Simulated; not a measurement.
# Timings for CH3GaSi: HF and r²SCAN

CH3GaSi has 6 atoms, and is taken here with a charge of −1 and with spin multiplicity 2. A run at the r²SCAN-D4/def2-SVPD level (106 basis functions) took 3.0 s, on 2 threads of an Intel Xeon Platinum 8375C (Ice Lake). Every run below took under ten seconds.

Neighbour distances: Ga–Si 2.60 Å, Si–C 1.72 Å, Si–H 1.49 Å. No bond of normal length joins CHGaSi, H and H, which come within 2.04 Å. Single points, computed with an electronic-structure code. Settings: unrestricted. Hardware for each run: 2 threads of an Intel Xeon Platinum 8375C (Ice Lake).
- r²SCAN-D4 (def2-SVPD, 106 functions; no search from other starts): 3.0 s; energy −2253.60917 hartree
- HF (STO-3G, 35 functions): 6.0 s; energy −2225.24677 hartree

No cost ratio is given, since the runs differ in settings. ⟨S²⟩ of the unrestricted determinant reaches 2.81, against 0.75 for a pure spin state.

The r²SCAN-D4/def2-SVPD run was launched with `dft run input.yaml --threads 2 --pin off --max-ram 4350MiB --events-out events.jsonl --progress --plain --runs-dir runs`.

Times are wall-clock times, each measured once on a shared host, where other jobs can slow it. The times of the program are those of a development build of December 2026. Unless noted, its times include a search for a lower state from other starts. Results belong to these settings; their convergence is not shown here.
